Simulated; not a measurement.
# What PBE and CCSD(T) cost for Al2H3O

Al2H3O has 6 atoms, and is taken here with a charge of −1 and with spin multiplicity 1. A run at the CCSD(T)/def2-TZVPPD level (187 basis functions) needed 20 s, on 2 threads of an Arm Neoverse V2. Every run below took under a minute.

Neighbour distances: Al–Al 2.48 Å, Al–O 1.63 Å, Al–H 1.78 to 1.81 Å. Single points, computed with an electronic-structure code. Settings: def2-TZVPPD (187 functions). Each run used 2 threads of an Arm Neoverse V2.
- PBE-D4: 1.6 s; energy −561.65018 hartree
- r²SCAN-D4: 3.3 s; energy −561.90674 hartree
- B3LYP-D4: 2.5 s; energy −562.05341 hartree
- PBE0-D4: 2.3 s; energy −561.68522 hartree, HOMO–LUMO gap 4.76 eV
- ωB97M-V: 7.5 s; energy −561.93194 hartree
- CCSD(T) (11 frozen orbitals): 20 s; energy −560.99388 hartree, correlation energy −0.48643 hartree

On like hardware and at like settings, r²SCAN-D4 took about 2.1 times as long as PBE-D4, ωB97M-V about 4.8 times and CCSD(T) about 13 times.

The CCSD(T) run was launched with `dft run in.yaml --threads 2 --pin off --events-out ev --progress --plain --max-ram 4352MiB`.

Times are wall-clock times, each measured once on a host shared with other jobs, which makes it rough. The times of the program are those of a development build of December 2026. Unless noted, its times include a search for a lower state from other starts. The results hold for the settings shown, and need not be converged.
